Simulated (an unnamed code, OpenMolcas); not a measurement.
CH3FOSi: results and run times by method

CH3FOSi (SMILES F[SiH]1CO1) has 7 atoms, and is taken here as neutral and with spin multiplicity 1. A run at the CCSD(T)/def2-TZVPP level (177 basis functions) finished in 33 s in the unnamed code, on 2 threads of an Arm Neoverse V2.

Neighbour distances include: Si–F 1.58 Å, Si–O 1.63 Å, Si–C 1.79 Å, C–O 1.50 Å. Single points, computed with the unnamed code. Hardware for each run: 2 threads of an Arm Neoverse V2.

Method     Basis                       Energy (hartree)  Correlation energy (hartree)  HOMO–LUMO gap (eV)  Dipole (D)  Wall time  Notes
BLYP-D4    def2-TZVPP (177 functions)  −504.59201        –                             5.78                –           1.6 s
revPBE-D4  def2-TZVPP (177 functions)  −504.50054        –                             5.85                –           1.5 s
B97M-V     def2-TZVPP (177 functions)  −504.48831        –                             6.34                –           7.0 s
r²SCAN-D4  def2-TZVPP (177 functions)  −504.49500        –                             6.43                1.75        3.5 s      also forces
HSE06-D4   def2-TZVPP (177 functions)  −504.26014        –                             7.26                –           2.3 s
LC-ωPBE    def2-TZVPP (177 functions)  −504.40329        –                             12.99               –           1.9 s
PBE0-D4    def2-TZVPP (177 functions)  −504.27642        –                             8.04                –           1.9 s
PBE-QIDH   def2-TZVPP (177 functions)  −504.16144        –                             –                   –           3.5 s      8 frozen orbitals
MP2        def2-QZVPP (331 functions)  −503.84865        −0.83078                      –                   –           10 s       8 frozen orbitals
RPA@PBE    def2-TZVPP (177 functions)  −504.15113        −1.20636                      –                   –           3.0 s      8 frozen orbitals
CCSD(T)    def2-TZVPP (177 functions)  −503.81177        −0.81380                      –                   –           33 s       8 frozen orbitals

At the same numerical settings on the same kind of machine, PBE-QIDH/def2-TZVPP took about 2.2 times as long as BLYP-D4/def2-TZVPP, RPA@PBE/def2-TZVPP about 1.9 times and CCSD(T)/def2-TZVPP about 21 times. No ratio to BLYP-D4/def2-TZVPP is drawn for r²SCAN-D4/def2-TZVPP or MP2/def2-QZVPP, since the runs differ in settings.

Another geometry was used too. Neighbour distances include: Si–F 1.60 Å, Si–O 1.63 Å, Si–C 1.84 Å, C–O 1.49 Å. Single points, run with OpenMolcas 26.06. Hardware for each run: 1 thread of an Arm Neoverse V2.

Method  Basis                      Energy (hartree)  Correlation energy (hartree)  HOMO–LUMO gap (eV)  Dipole (D)  Notes
BLYP    def2-SVPD (114 functions)  −504.21770        –                             5.50                1.86        also forces
PBE0    def2-SVPD (114 functions)  −503.91349        –                             7.71                1.97        also forces
MP2     pcseg-2 (166 functions)    −503.73591        −0.75337                      –                   –           8 frozen orbitals; RICD fitting

With matching settings and hardware, PBE0/def2-SVPD took about as long as BLYP/def2-SVPD. No ratio to BLYP/def2-SVPD is drawn for MP2/pcseg-2, since the runs differ in settings.

The CCSD(T)/def2-TZVPP run was launched with:
    dft run in.yaml --threads 2 --pin off --events-out ev --progress --plain --max-ram 4352MiB

Each time is the wall time of a single run on a shared host, where other jobs can slow it. The unnamed code was a development build of December 2026, and later builds may differ in speed. Unless noted, its times include a search for a lower state from other starts. Results belong to these settings; their convergence is not shown here.
